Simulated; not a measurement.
# Timings for Sr8MgSn6O24: PBEsol and r²SCAN

The system is a supercell of composition Sr8MgSn6O24. A run at the r²SCAN level (39 atoms, 1×1×1 shifted k mesh) took 5.3 s, on one NVIDIA GB200 GPU and 8 threads of an Arm Neoverse V2. Every run below took under five minutes.

Cell: 39 atoms, edges of 8.117 Å, angles of 90°, 13.71 Å³ per atom. Single point with forces, populations and analysis of states, run with an electronic-structure code. Settings: plane waves to 500 eV with PAW; a 1×1×1 shifted k mesh; spin-polarised; symmetry off; total moment held. r²SCAN took 5.3 s on one NVIDIA GB200 GPU and 8 threads of an Arm Neoverse V2. Result: gap 0.08 eV, largest force 0.320 eV/Å, net moment 4.00 μB.

Starting cell: 39 atoms, edges of 8.117 Å, angles of 90°, 13.71 Å³ per atom. Its atoms' positions may differ from those above. Relaxation of the atoms, run with an electronic-structure code. Further output: populations. Settings: plane waves to 420 eV with PAW; a 1×1×1 shifted k mesh; spin-polarised; symmetry off. PBEsol took 97 s on 7 threads of an Arm Neoverse V2. Result: gap 0.07 eV, net moment 6.00 μB.

The r²SCAN run was launched with `dft run in.yaml --threads 8 --pin off --max-ram 118750MiB --runs-dir r --events-out ev --progress --plain --backend cuda --devices 0, --max-vram 170GiB`.

Each time is the wall time of a single run on a shared host, where other jobs can slow it. Other jobs may have used the GPU too. The times of the program are those of a development build of December 2026. With spin, its times can include a search for a lower state. Gaps lie between the cell's highest filled and lowest empty level on the k mesh. The 1×1×1 mesh is coarse, and a denser one would cost more. Some runs may not have reached the lowest state. Results belong to these settings; their convergence is not shown here.
